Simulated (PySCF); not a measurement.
BGe2H7O: results and run times by method

BGe2H7O (SMILES [BH2][GeH2][O][GeH3]) has 11 atoms, and is taken here as neutral and with spin multiplicity 1. An NMR calculation at the B3LYP/pcSseg-2 level (296 basis functions) finished in 49 s in PySCF, on 1 thread of an Arm Neoverse V1. Every run below took under five minutes.

Neighbour distances: Ge–O 1.77 to 1.79 Å, B–Ge 2.06 Å, Ge–H 1.54 to 1.55 Å, B–H 1.21 Å. NMR calculations, computed with PySCF 2.14.0 (with in-house routines). Settings: pcSseg-2 (296 functions); density fitting. Each one ran with 1 thread of an Arm Neoverse V1.

Method   Mean H shielding (ppm)  HOMO–LUMO gap (eV)  Wall time
KT2      24.07                   3.00                62 s
PBE      23.93                   2.87                66 s
B3LYP    24.51                   4.81                49 s
LC-ωPBE  24.50                   10.23               80 s
PBE0     24.29                   5.24                49 s

At the same numerical settings on the same kind of machine, PBE0 took about 0.74 times as long as PBE. A ratio under one can come from fewer iterations or a quieter host.

Times are wall-clock times, each measured once on a shared host, where other jobs can slow it. Results belong to these settings; their convergence is not shown here.
